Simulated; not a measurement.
GeSi2H4Se at 4 levels of theory: results, times and hardware

GeSi2H4Se has 8 atoms, and is taken here as neutral and with spin multiplicity 1. A run at the CCSD(T)/def2-SVP level (120 basis functions) took 14 s, on 2 threads of an Arm Neoverse V2.

Neighbour distances include: Ge–Se 2.38 Å, Si–Se 2.32 Å, Ge–Si 2.49 Å, Si–Si 2.33 Å. Single points, computed with an electronic-structure code. Hardware for each run: 2 threads of an Arm Neoverse V2.

Method   Basis                       Energy (hartree)  Correlation energy (hartree)  HOMO–LUMO gap (eV)  Dipole (D)  Wall time  Notes
PBE0     def2-TZVPD (233 functions)  −5059.22048       –                             3.45                1.06        14 s       also forces
MP2      def2-TZVPP (236 functions)  −5056.19954       −0.73745                      –                   –           8.4 s      28 frozen orbitals
CCSD(T)  def2-SVP (120 functions)    −5055.38687       −0.69275                      –                   –           14 s       28 frozen orbitals

No ratio to PBE0/def2-TZVPD is drawn for MP2/def2-TZVPP or CCSD(T)/def2-SVP, since the runs differ in settings.

Another geometry was used too. Neighbour distances include: Ge–Se 2.37 Å, Si–Se 2.38 Å, Ge–Si 2.52 Å, Si–Si 2.35 Å. Single point, computed with an electronic-structure code. Settings: def2-SVP (120 functions); no search from other starts. r²SCAN-D4 took 2.5 s on 2 threads of an Arm Neoverse V2. Result: energy −5059.18394 hartree.

The CCSD(T)/def2-SVP run was launched with:
    dft run input.yaml --threads 2 --pin off --max-ram 4350MiB --events-out events.jsonl --progress --plain --runs-dir runs

Times are wall-clock times, each measured once on a host shared with other jobs, which makes it rough. The times of the program are those of a development build of December 2026. Unless noted, its times include a search for a lower state from other starts. Results belong to these settings; their convergence is not shown here.
